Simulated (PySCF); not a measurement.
# How long does PBE0 take for C8H9BS?

C8H9BS (SMILES CC(=S)B1C=CC=CC=C1) has 19 atoms, and is taken here as neutral and with spin multiplicity 1. An NMR calculation at the PBE0/pcSseg-1 level (222 basis functions) needed 81 s in PySCF, on 1 thread of an Arm Neoverse N1.

Neighbour distances: C–S 1.63 Å, C–C 1.37 to 1.49 Å, B–C 1.53 to 1.58 Å, C–H 1.09 to 1.10 Å. NMR calculations, run with PySCF 2.14.0 (with in-house routines). Settings: pcSseg-1 (222 functions); density fitting. Each one ran with 1 thread of an Arm Neoverse N1.

| Method | Mean C shielding (ppm) | Mean H shielding (ppm) | HOMO–LUMO gap (eV) | Wall time | Notes |
| --- | --- | --- | --- | --- | --- |
| PBE0 | 21.9 | 24.82 | 3.84 | 81 s | continuum solvent, cyclohexane |
| ωB97X-D | 21.9 | 25.06 | 7.22 | 1.8 min |  |

No ratio is drawn from the two times, since the runs differ in settings.

Each time is the wall time of a single run on a host shared with other jobs, which makes it rough. The results hold for the settings shown, and need not be converged.
